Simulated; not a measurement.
# The cost of calculations on CH2FOTe

CH2FOTe (SMILES F[Te+]1CO1) has 6 atoms, and is taken here with a charge of +1 and with spin multiplicity 1. A run at the r²SCAN-D4/def2-SVP level (78 basis functions) needed 5.1 s, on 1 thread of an Intel Xeon at 2.5 GHz (Skylake/Cascade Lake). Every run below took under ten seconds.

Neighbour distances include: Te–F 1.91 Å, Te–O 1.92 Å, C–Te 2.13 Å, C–O 1.38 Å. Single points, run with an electronic-structure code. Hardware for each run: 1 thread of an Intel Xeon at 2.5 GHz (Skylake/Cascade Lake).
- r²SCAN-D4 (def2-SVP, 78 functions; no search from other starts; core potential): 5.1 s; energy −481.85524 hartree
- HF (STO-3G, 44 functions): 2.1 s; energy −6757.25920 hartree

No ratio is drawn from the two times, since the runs differ in settings.

The r²SCAN-D4/def2-SVP run was launched with `dft run input.yaml --threads 1 --pin off --max-ram 2610MiB --events-out events.jsonl --progress --plain --runs-dir runs`.

Each time is the wall time of a single run on a shared host, where other jobs can slow it. The program was a development build of December 2026, and later builds may differ in speed. Unless noted, its times include a search for a lower state from other starts. Results belong to these settings; their convergence is not shown here.
